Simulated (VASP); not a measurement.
# CmCd at 2 levels of theory: results, times and hardware

The system is a crystal of composition CmCd. A run at the r²SCAN level (2 atoms, 10×10×10 k mesh) took 10 min in VASP, with 1 MPI rank on an Intel Xeon.

Cell: 2 atoms, space group Pm-3m, edges of 3.797 Å, angles of 90°, 27.37 Å³ per atom. Single points, computed with VASP 6.6.1. Settings: a 10×10×10 k mesh.

| Method | Basis | Gap (eV) | Pressure (GPa) | Net moment (μB) | Wall time | Hardware | Notes |
| --- | --- | --- | --- | --- | --- | --- | --- |
| PBE | PAW (Cd, Cm), 500 eV | none | −4.4 | – | 61 s | 1 MPI rank, AMD EPYC (Zen 5) | no spin polarisation |
| r²SCAN | PAW (Cd, Cm), 800 eV | none | −1.2 | 7.74 | 10 min | 1 MPI rank, Intel Xeon | spin-polarised; also populations |

No ratio is drawn from the two times, since the runs differ in hardware and settings. The time of r²SCAN includes a first step with PBE, which took 3.8 min.

Each step of the r²SCAN run was launched with `mpirun -np 1 vasp_std > vasp.out`.

Times are wall-clock times, each measured once on a host shared with other jobs, which makes it rough. Some runs may not have reached the lowest state. The results hold for the settings shown, and need not be converged.
